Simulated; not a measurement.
Li2 at 12 levels of theory: results, times and hardware

Li2 has 2 atoms, and is taken here as neutral and with spin multiplicity 3, which need not be its ground state. A run at the full CI/aug-cc-pVTZ level (92 basis functions) needed 6.5 s, on 1 thread of an Arm Neoverse V1. Every run below took under a minute.

No bond of normal length joins Li and Li, which come within 3.25 Å. Single points, run with an electronic-structure code. Hardware for each run: 1 thread of an Arm Neoverse V1.

Method     Basis                       Energy (hartree)  Correlation energy (hartree)  Wall time  Notes
PBE        aug-cc-pVTZ (92 functions)  −14.92549         –                             9.0 s      unrestricted
revPBE     aug-cc-pVTZ (92 functions)  −14.97401         –                             8.0 s      unrestricted
r²SCAN     aug-cc-pVTZ (92 functions)  −14.96265         –                             19 s       unrestricted; also forces
HF         aug-cc-pVTZ (92 functions)  −14.85997         –                             0.63 s     unrestricted
B3LYP      aug-cc-pVTZ (92 functions)  −14.98407         –                             11 s       unrestricted
CAM-B3LYP  aug-cc-pVTZ (92 functions)  −14.93845         –                             4.6 s      unrestricted
PBE0       aug-cc-pVTZ (92 functions)  −14.93467         –                             6.0 s      unrestricted; also forces
B2PLYP     aug-cc-pVTZ (92 functions)  −14.93633         –                             3.4 s      2 frozen orbitals; unrestricted
RPA@PBE    aug-cc-pVTZ (92 functions)  −14.90610         −0.05037                      11 s       2 frozen orbitals; unrestricted
CCSD(T)    aug-cc-pVTZ (92 functions)  −14.86456         −0.00459                      31 s       2 frozen orbitals; unrestricted; also forces
CCSDT      6-31++G** (38 functions)    −14.86262         −0.00535                      4.6 s      no frozen orbitals; restricted open-shell
full CI    aug-cc-pVTZ (92 functions)  −14.86452         –                             6.5 s      2 frozen orbitals; restricted open-shell

No ratio to PBE/aug-cc-pVTZ is drawn for the higher levels, because of different settings or searches for a lower state.

The full CI/aug-cc-pVTZ run was launched with:
    dft run in.yaml --threads 1 --pin off --events-out ev --progress --plain --max-ram 2393MiB

Times are wall-clock times, each measured once on a host shared with other jobs, which makes it rough. The times of the program are those of a development build of December 2026. Unless noted, its times include a search for a lower state from other starts. Results belong to these settings; their convergence is not shown here.
